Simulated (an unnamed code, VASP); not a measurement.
# Ge7 at 2 levels of theory: results, times and hardware

The system is a slab of composition Ge7. A run at the r²SCAN level (7 atoms, 9×9×1 k mesh) finished in 18 min in VASP, with 1 MPI rank on an Intel Xeon (Emerald Rapids).

Cell: 7 atoms, edges of 4.013, 4.013 and 23.513 Å, angles of 90°. Single point with forces and stress, run with VASP 6.6.1. Settings: plane waves to 520 eV with PAW (Ge_d); a 9×9×1 k mesh; no spin polarisation. r²SCAN took 18 min with 1 MPI rank on an Intel Xeon (Emerald Rapids). Result: no gap, largest force 0.013 eV/Å.

The time of r²SCAN includes a first step with PBE, which took 3.6 min.

Another structure of this composition, at the start: 7 atoms, edges of 4.074, 4.074 and 23.642 Å, angles of 90°. Relaxation of the atoms, computed with the unnamed code. Further output: fields on a grid. Settings: plane waves to 420 eV with PAW; a 9×9×1 k mesh; no spin polarisation; PBE. Result: no gap.

Each step of the r²SCAN run was launched with `mpirun -np 1 vasp_std > vasp.out`.

Times are wall-clock times, each measured once on a host shared with other jobs, which makes it rough. The results hold for the settings shown, and need not be converged.
